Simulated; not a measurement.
# How long does r²SCAN take for PdCu2?

The system is a crystal of composition PdCu2. A relaxation of cell and atoms at the r²SCAN level (3 atoms, 6×6×8 k mesh) finished in 37 s, on 1 thread of an Arm Neoverse V1. Every run below took under a minute.

Starting cell: 3 atoms, space group P6/mmm, edges of 4.286, 4.286 and 2.714 Å, angles of 90°, 90° and 120°, 14.39 Å³ per atom. Relaxation of cell and atoms, computed with an electronic-structure code. Settings: plane waves to 500 eV with PAW; a 6×6×8 k mesh; no spin polarisation. r²SCAN took 37 s on 1 thread of an Arm Neoverse V1. Result: relaxed volume 12.82 Å³/atom, no gap.

Starting cell: 3 atoms, space group P6/mmm, edges of 4.100, 4.100 and 2.597 Å, angles of 90°, 90° and 120°, 12.60 Å³ per atom. Relaxation of cell and atoms, computed with an electronic-structure code. Settings: plane waves to 420 eV with PAW; a 12×12×16 k mesh; no spin polarisation. PBEsol took 40 s on 1 thread of an Arm Neoverse V2. Result: relaxed volume 12.59 Å³/atom, no gap.

The r²SCAN run was launched with `dft run input.yaml --threads 1 --pin off --max-ram 2560MiB --backend cpu --events-out ev --progress --plain --runs-dir out`.

Times are wall-clock times, each measured once on a host shared with other jobs, which makes it rough. The times of the program are those of a development build of December 2026. The results hold for the settings shown, and need not be converged.
